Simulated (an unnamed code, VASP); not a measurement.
# SrPb3Se4: PBEsol and r²SCAN

The system is a crystal of composition SrPb3Se4. A relaxation of cell and atoms at the r²SCAN+rVV10 level (8 atoms, 4×4×6 k mesh) finished in 67 s in the unnamed code, on 4 threads of an Arm Neoverse V2.

Starting cell: 8 atoms, space group Cmmm, edges of 7.513, 7.513 and 4.339 Å, angles of 90°, 90° and 109.5°, 28.86 Å³ per atom. Relaxation of cell and atoms, computed with the unnamed code. Settings: plane waves to 500 eV with PAW; a 4×4×6 k mesh; no spin polarisation. r²SCAN+rVV10 took 67 s on 4 threads of an Arm Neoverse V2. Result: relaxed volume 29.42 Å³/atom, gap 0.94 eV.

Starting cell: 8 atoms, space group Cmmm, edges of 7.892, 7.892 and 4.594 Å, angles of 90°, 90° and 109.7°, 33.68 Å³ per atom. Relaxation of cell and atoms, computed with VASP 6.6.1. Settings: plane waves to 500 eV with PAW (Pb_d, Se, Sr_sv); a 4×4×4 k mesh; no spin polarisation; PBEsol with 1 MPI rank on an Intel Xeon. Result: relaxed volume 28.89 Å³/atom, gap 0.58 eV.

The r²SCAN+rVV10 run was launched with `dft run input.yaml --threads 4 --pin off --max-ram 4608MiB --backend cpu --events-out ev --progress --plain --runs-dir out`.

Times are wall-clock times, each measured once on a host shared with other jobs, which makes it rough. The times of the unnamed code are those of a development build of December 2026. Gaps are read on the k mesh, which can miss the band edges. Results belong to these settings; their convergence is not shown here.
